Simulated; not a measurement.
# CH3BFO at 3 levels of theory: results, times and hardware

CH3BFO has 7 atoms, and is taken here as neutral and with spin multiplicity 2. A run at the B3LYP/def2-TZVP level (142 basis functions) finished in 7.5 s, on 1 thread of an Arm Neoverse V1.

Neighbour distances include: C–O 1.32 Å, B–F 1.31 Å, B–C 1.59 Å, C–H 1.12 Å. Single points, computed with an electronic-structure code. Settings: def2-TZVP (142 functions); unrestricted. Each one ran with 1 thread of an Arm Neoverse V1.
- PBE: 6.3 s; energy −239.63267 hartree
- HF: 6.9 s; energy −238.70193 hartree
- B3LYP: 7.5 s; energy −239.91062 hartree

No ratio to PBE is drawn for B3LYP, because of searches for a lower state.

The B3LYP run was launched with `dft run in.yaml --threads 1 --pin off --max-ram 3480MiB --events-out events.jsonl --progress --plain --runs-dir runs`.

Times are wall-clock times, each measured once on a host shared with other jobs, which makes it rough. The times of the program are those of a development build of December 2026. Unless noted, its times include a search for a lower state from other starts. The results hold for the settings shown, and need not be converged.
